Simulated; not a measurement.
# The cost of calculations on C2H5BrSSi

C2H5BrSSi (SMILES [SiH3]C(Br)C=S) has 10 atoms, and is taken here as neutral and with spin multiplicity 1. A run at the CCSD(T)/def2-TZVPP level (264 basis functions) took 2.8 min, on 4 threads of an AMD EPYC 9R14 (Zen 4).

Neighbour distances include: C–Br 1.96 Å, C–S 1.61 Å, Si–C 1.91 Å, C–C 1.47 Å. Single points, run with an electronic-structure code. Each one ran with 4 threads of an AMD EPYC 9R14 (Zen 4).

| Method | Basis | Energy (hartree) | Correlation energy (hartree) | HOMO–LUMO gap (eV) | Dipole (D) | Wall time | Notes |
| --- | --- | --- | --- | --- | --- | --- | --- |
| LDA | def2-TZVPP (264 functions) | −3334.25099 | – | 2.00 | – | 1.2 s |  |
| revPBE-D4 | def2-TZVPP (264 functions) | −3340.73625 | – | 2.10 | – | 1.8 s |  |
| B97M-V | def2-TZVPP (264 functions) | −3340.44660 | – | 2.54 | – | 7.0 s |  |
| r²SCAN-D4 | def2-TZVPP (264 functions) | −3340.96760 | – | 2.39 | 1.49 | 4.0 s | also forces |
| HSE06-D4 | def2-TZVPP (264 functions) | −3340.41939 | – | 3.39 | – | 3.4 s |  |
| LC-ωPBE | def2-TZVPP (264 functions) | −3340.45865 | – | 9.11 | – | 2.6 s |  |
| PBE0-D4 | def2-TZVPP (264 functions) | −3340.43399 | – | 4.17 | – | 3.3 s |  |
| B2PLYP | def2-TZVPP (264 functions) | −3340.37914 | – | – | – | 6.0 s | 21 frozen orbitals |
| MP2 | def2-QZVPP (493 functions) | −3338.88599 | −1.26638 | – | – | 23 s | 21 frozen orbitals |
| RPA@PBE | def2-TZVPP (264 functions) | −3338.96234 | −1.48474 | – | – | 4.6 s | 21 frozen orbitals |
| CCSD(T) | def2-TZVPP (264 functions) | −3338.54094 | −0.99423 | – | – | 2.8 min | 21 frozen orbitals |

With matching settings and hardware, B2PLYP/def2-TZVPP took about 4.8 times as long as LDA/def2-TZVPP, RPA@PBE/def2-TZVPP about 3.6 times and CCSD(T)/def2-TZVPP about 130 times. No ratio to LDA/def2-TZVPP is drawn for r²SCAN-D4/def2-TZVPP or MP2/def2-QZVPP, since the runs differ in settings.

The CCSD(T)/def2-TZVPP run was launched with `dft run in.yaml --threads 4 --pin off --events-out ev --progress --plain --max-ram 10444MiB`.

Times are wall-clock times, each measured once on a host shared with other jobs, which makes it rough. The times of the program are those of a development build of December 2026. Unless noted, its times include a search for a lower state from other starts. Results belong to these settings; their convergence is not shown here.
